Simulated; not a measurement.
The cost of calculations on CH5FGeOSi

CH5FGeOSi (SMILES F[C]1([GeH3])O[SiH2]1) has 10 atoms, and is taken here as neutral and with spin multiplicity 1. A run at the CCSD(T)/def2-TZVPP level (253 basis functions) took 4.7 min, on 4 threads of an Arm Neoverse V1. Every run below took under five minutes.

Neighbour distances include: Ge–C 1.97 Å, Si–O 1.68 Å, Si–C 1.83 Å, C–F 1.37 Å. Single points, run with an electronic-structure code. Each one ran with 4 threads of an Arm Neoverse V1.

Method     Basis                       Energy (hartree)  Correlation energy (hartree)  HOMO–LUMO gap (eV)  Dipole (D)  Wall time  Notes
LDA        def2-TZVPP (253 functions)  −2576.87770       –                             4.24                –           1.5 s
revPBE-D4  def2-TZVPP (253 functions)  −2582.47271       –                             4.30                –           2.6 s
B97M-V     def2-TZVPP (253 functions)  −2582.22136       –                             4.72                –           11 s
r²SCAN-D4  def2-TZVPP (253 functions)  −2582.60697       –                             4.75                2.20        6.5 s      also forces
BHLYP-D4   def2-TZVPP (253 functions)  −2582.62525       –                             8.32                –           4.3 s
HSE06-D4   def2-TZVPP (253 functions)  −2582.12115       –                             5.56                –           4.4 s
PBE0-D4    def2-TZVPP (253 functions)  −2582.13724       –                             6.33                –           3.9 s
B2PLYP     def2-TZVPP (253 functions)  −2582.11106       –                             –                   –           7.5 s      17 frozen orbitals
MP2        def2-QZVPP (480 functions)  −2580.84970       −1.35406                      –                   –           28 s       17 frozen orbitals
RPA@PBE    def2-TZVPP (253 functions)  −2580.98495       −1.63937                      –                   –           6.5 s      17 frozen orbitals
CCSD(T)    def2-TZVPP (253 functions)  −2580.53084       −1.09630                      –                   –           4.7 min    17 frozen orbitals

With matching settings and hardware, B2PLYP/def2-TZVPP took about 5.0 times as long as LDA/def2-TZVPP, RPA@PBE/def2-TZVPP about 4.3 times and CCSD(T)/def2-TZVPP about 190 times. No ratio to LDA/def2-TZVPP is drawn for r²SCAN-D4/def2-TZVPP or MP2/def2-QZVPP, since the runs differ in settings.

The CCSD(T)/def2-TZVPP run was launched with:
    dft run in.yaml --threads 4 --pin off --events-out ev --progress --plain --max-ram 10444MiB

Times are wall-clock times, each measured once on a host shared with other jobs, which makes it rough. The times of the program are those of a development build of December 2026. Unless noted, its times include a search for a lower state from other starts. Results belong to these settings; their convergence is not shown here.
